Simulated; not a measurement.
# How long does r²SCAN take for CH4BrSiSn?

CH4BrSiSn has 8 atoms, and is taken here with a charge of +1 and with spin multiplicity 1. A run at the r²SCAN-D4/def2-SVP level (110 basis functions) took 2.5 s, on 2 threads of an Arm Neoverse V1. Every run below took under ten seconds.

Neighbour distances: Sn–Br 2.53 Å, Si–C 1.88 Å, Sn–H 1.88 Å, C–H 1.09 Å. No bond of normal length joins CH3Si and SnHBr, which come within 2.95 Å. Single points, run with an electronic-structure code. Each run used 2 threads of an Arm Neoverse V1.
- r²SCAN-D4 (def2-SVP, 110 functions; no search from other starts; core potential): 2.5 s; energy −3117.75452 hartree
- HF (STO-3G, 63 functions): 0.70 s; energy −8833.12780 hartree

No ratio is drawn from the two times, since the runs differ in settings.

The r²SCAN-D4/def2-SVP run was launched with `dft run input.yaml --threads 2 --pin off --max-ram 4350MiB --events-out events.jsonl --progress --plain --runs-dir runs`.

Each time is the wall time of a single run on a host shared with other jobs, which makes it rough. The program was a development build of December 2026, and later builds may differ in speed. Unless noted, its times include a search for a lower state from other starts. The results hold for the settings shown, and need not be converged.
